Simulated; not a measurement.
# Timings for C4H11BCl3N: PBE, PBE0 and more

C4H11BCl3N has 20 atoms, and is taken here as neutral and with spin multiplicity 3, which need not be its ground state. A run at the PBE0-D4/def2-TZVP level (363 basis functions) needed 22 s, on one NVIDIA H100 GPU and 2 threads of an AMD EPYC 7R13 (Zen 3). Every run below took under a minute.

Neighbour distances include: B–Cl 1.84 to 1.86 Å, C–N 1.53 Å, B–N 1.65 Å, C–C 1.53 to 1.54 Å. Single points, computed with an electronic-structure code. Settings: def2-TZVP (363 functions); unrestricted; no search from other starts. Each one ran with one NVIDIA H100 GPU and 2 threads of an AMD EPYC 7R13 (Zen 3).
- PBE-D4 (started from an earlier run): 11 s; energy −1618.42793 hartree
- r²SCAN-D4 (started from an earlier run): 13 s; energy −1619.06120 hartree
- PBE0-D4: 22 s; energy −1618.55041 hartree

No ratio to PBE-D4 is drawn for r²SCAN-D4 or PBE0-D4, because of different settings or a start from an earlier run.

The PBE0-D4 run was launched with `dft run in.yaml --threads 2 --pin off --events-out ev --progress --plain --max-ram 22528MiB --backend cuda --devices 0, --max-vram 18GiB`.

Each time is the wall time of a single run on a host shared with other jobs, which makes it rough. Other jobs may have used the GPU too. The program was a development build of December 2026, and later builds may differ in speed. Results belong to these settings; their convergence is not shown here.
